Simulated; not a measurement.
VRe: results and run times by method

The system is a crystal of composition VRe. A relaxation of cell and atoms at the r²SCAN level (2 atoms, 22×22×14 k mesh) finished in 4.5 min, on 1 thread of an Arm Neoverse V1. Every run below took under five minutes.

Starting cell: 2 atoms, space group Cmmm, edges of 2.660, 2.660 and 4.231 Å, angles of 90°, 90° and 110.6°, 14.01 Å³ per atom. Relaxations of cell and atoms, run with an electronic-structure code. Settings: a 22×22×14 k mesh; no spin polarisation. Each run used 1 thread of an Arm Neoverse V1.

Method  Basis        Relaxed volume (Å³/atom)  Gap (eV)  Wall time
PBE     PAW, 420 eV  14.14                     none      3.4 min
r²SCAN  PAW, 500 eV  13.93                     none      4.5 min

No cost ratio is given, since the runs differ in settings.

The r²SCAN run was launched with:
    dft run input.yaml --threads 1 --pin off --max-ram 2560MiB --backend cpu --events-out ev --progress --plain --runs-dir out

Times are wall-clock times, each measured once on a host shared with other jobs, which makes it rough. The times of the program are those of a development build of December 2026. The results hold for the settings shown, and need not be converged.
